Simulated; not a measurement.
# Timings for C2H2AlCl3: PBE, MP2 and more

C2H2AlCl3 has 8 atoms, and is taken here as neutral and with spin multiplicity 1. A geometry optimisation at the MP2/def2-SVPD level (161 basis functions) needed 5.7 min, on 1 thread of an Arm Neoverse N1.

Neighbour distances at the start: Al–Cl 2.13 Å, Al–C 2.39 Å, C–C 1.23 Å, C–H 1.08 Å. Geometry optimisations, run with an electronic-structure code. Settings: def2-SVPD (161 functions).

| Method | Energy (hartree) | Correlation energy (hartree) | Dipole (D) | Wall time | Hardware |
| --- | --- | --- | --- | --- | --- |
| PBE-D4 | −1699.24598 | – | 4.18 | 78 s | 1 thread, Arm Neoverse N1 |
| PBE0-D4 | −1699.39072 | – | 4.32 | 1.8 min | 1 thread, Arm Neoverse V1 |
| MP2 | −1697.69690 | −0.76644 | – | 5.7 min | 1 thread, Arm Neoverse N1 |

No ratio to PBE-D4 is drawn for PBE0-D4 or MP2, because of different hardware or possibly different numbers of steps.

The MP2 run was launched with `dft run input.yaml --threads 1 --pin off --max-ram 2560MiB --backend cpu --events-out ev --progress --plain --runs-dir out`.

Times are wall-clock times, each measured once on a host shared with other jobs, which makes it rough. The times of the program are those of a development build of December 2026. Unless noted, its times include a search for a lower state from other starts. The results hold for the settings shown, and need not be converged.
